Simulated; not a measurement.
# The cost of calculations on CH3MgO

CH3MgO has 6 atoms, and is taken here with a charge of +1 and with spin multiplicity 1. A run at the CCSD(T)/def2-TZVPP level (136 basis functions) finished in 17 s, on 2 threads of an Intel Xeon Platinum 8259CL (Cascade Lake). Every run below took under a minute.

Neighbour distances: Mg–C 2.20 Å, C–O 1.36 Å, Mg–H 1.67 Å, O–H 0.98 to 0.99 Å. Single points, computed with an electronic-structure code. Settings: def2-TZVPP (136 functions). Hardware for each run: 2 threads of an Intel Xeon Platinum 8259CL (Cascade Lake).

| Method | Energy (hartree) | Correlation energy (hartree) | HOMO–LUMO gap (eV) | Wall time | Notes |
| --- | --- | --- | --- | --- | --- |
| PBE-D4 | −314.52162 | – | – | 1.7 s |  |
| r²SCAN-D4 | −314.68435 | – | – | 2.6 s |  |
| B3LYP-D4 | −314.80941 | – | – | 1.6 s |  |
| PBE0-D4 | −314.54203 | – | 3.09 | 1.5 s |  |
| ωB97M-V | −314.72869 | – | – | 4.9 s |  |
| CCSD(T) | −314.30747 | −0.61474 | – | 17 s | 3 frozen orbitals |

With matching settings and hardware, r²SCAN-D4 took about 1.5 times as long as PBE-D4, ωB97M-V about 2.9 times and CCSD(T) about 9.7 times.

The CCSD(T) run was launched with `dft run in.yaml --threads 2 --pin off --events-out ev --progress --plain --max-ram 4352MiB`.

Each time is the wall time of a single run on a host shared with other jobs, which makes it rough. The times of the program are those of a development build of December 2026. Unless noted, its times include a search for a lower state from other starts. Results belong to these settings; their convergence is not shown here.
